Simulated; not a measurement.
Timings for Pt3Pd: PBE and r²SCAN

The system is a crystal of composition Pt3Pd. A relaxation of cell and atoms at the r²SCAN level (4 atoms, 6×6×6 k mesh) finished in 33 s, on 1 thread of an Arm Neoverse V2. Every run below took under a minute.

Starting cell: 4 atoms, space group Fm-3m, edges of 4.517 Å, angles of 60°, 16.29 Å³ per atom. Relaxations of cell and atoms, computed with an electronic-structure code. Settings: a 6×6×6 k mesh; no spin polarisation.

Method  Basis        Relaxed volume (Å³/atom)  Gap (eV)  Wall time  Hardware
PBE     PAW, 420 eV  15.71                     none      6.4 s      1 thread, Intel Xeon 6975P-C (Granite Rapids)
r²SCAN  PAW, 500 eV  15.33                     none      33 s       1 thread, Arm Neoverse V2

No ratio is drawn from the two times, since the runs differ in hardware and settings.

The r²SCAN run was launched with:
    dft run input.yaml --threads 1 --pin off --max-ram 3072MiB --backend cpu --events-out ev --progress --plain --runs-dir out

Times are wall-clock times, each measured once on a shared host, where other jobs can slow it. The times of the program are those of a development build of December 2026. Results belong to these settings; their convergence is not shown here.
